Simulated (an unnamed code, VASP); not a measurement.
# Ba2ZnSe3: results and run times by method

The system is a crystal of composition Ba2ZnSe3. A relaxation of cell and atoms at the r²SCAN+rVV10 level (6 atoms, 8×8×8 k mesh) needed 3.7 min in the unnamed code, on 2 threads of an AMD EPYC 7R13 (Zen 3).

Starting cell: 6 atoms, space group Immm, edges of 8.773 Å, angles of 151.2°, 146.3° and 44.9°, 30.02 Å³ per atom. Relaxation of cell and atoms, run with the unnamed code. Settings: plane waves to 500 eV with PAW; an 8×8×8 k mesh; no spin polarisation. r²SCAN+rVV10 took 3.7 min on 2 threads of an AMD EPYC 7R13 (Zen 3). Result: relaxed volume 30.76 Å³/atom, gap 0.92 eV.

The cell is the same as at the start above. Single point with forces, stress and fields on a grid, computed with VASP 6.6.1. Settings: plane waves to 500 eV with PAW (Ba_sv, Se, Zn); a 6×6×6 k mesh; no spin polarisation; PBEsol. Result: gap 0.55 eV, pressure 0.6 GPa, largest force 0.018 eV/Å.

The r²SCAN+rVV10 run was launched with `dft run input.yaml --threads 2 --pin off --max-ram 29491MiB --backend cpu --events-out ev --progress --plain --runs-dir out`.

Each time is the wall time of a single run on a shared host, where other jobs can slow it. The times of the unnamed code are those of a development build of December 2026. Gaps are read on the k mesh, which can miss the band edges. The results hold for the settings shown, and need not be converged.
